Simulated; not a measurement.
# How long does r²SCAN take for Ga31BiSb31?

The system is a supercell of composition Ga31BiSb31. A run at the r²SCAN level (63 atoms, 1×1×1 shifted k mesh) needed 23 s, on one NVIDIA H100 GPU and 4 threads of an AMD EPYC 7R13 (Zen 3). Every run below took under a minute.

Cell: 63 atoms, edges of 12.227 Å, angles of 90°, 29.01 Å³ per atom. Single point with forces, populations and analysis of states, run with an electronic-structure code. Settings: plane waves to 500 eV with PAW; a 1×1×1 shifted k mesh; spin-polarised; symmetry off. r²SCAN took 23 s on one NVIDIA H100 GPU and 4 threads of an AMD EPYC 7R13 (Zen 3). Result: gap 0.10 eV, largest force 0.156 eV/Å, net moment 1.00 μB.

Starting cell: 63 atoms, edges of 12.227 Å, angles of 90°, 29.01 Å³ per atom. Its atoms' positions may differ from those above. Relaxation of the atoms, computed with an electronic-structure code. Further output: populations and fields on a grid. Settings: plane waves to 420 eV with PAW; a 1×1×1 shifted k mesh; spin-polarised; symmetry off. PBEsol took 29 s on one NVIDIA H100 GPU and 4 threads of an AMD EPYC 7R13 (Zen 3). Result: gap 0.12 eV, net moment 1.00 μB.

The r²SCAN run was launched with `dft run in.yaml --threads 4 --pin off --max-ram 42750MiB --runs-dir r --events-out ev --progress --plain --backend cuda --devices 0, --max-vram 37GiB`.

Times are wall-clock times, each measured once on a shared host, where other jobs can slow it. Other jobs may have used the GPU too. The times of the program are those of a development build of December 2026. With spin, its times can include a search for a lower state. Gaps lie between the cell's highest filled and lowest empty level on the k mesh. Results belong to these settings; their convergence is not shown here.
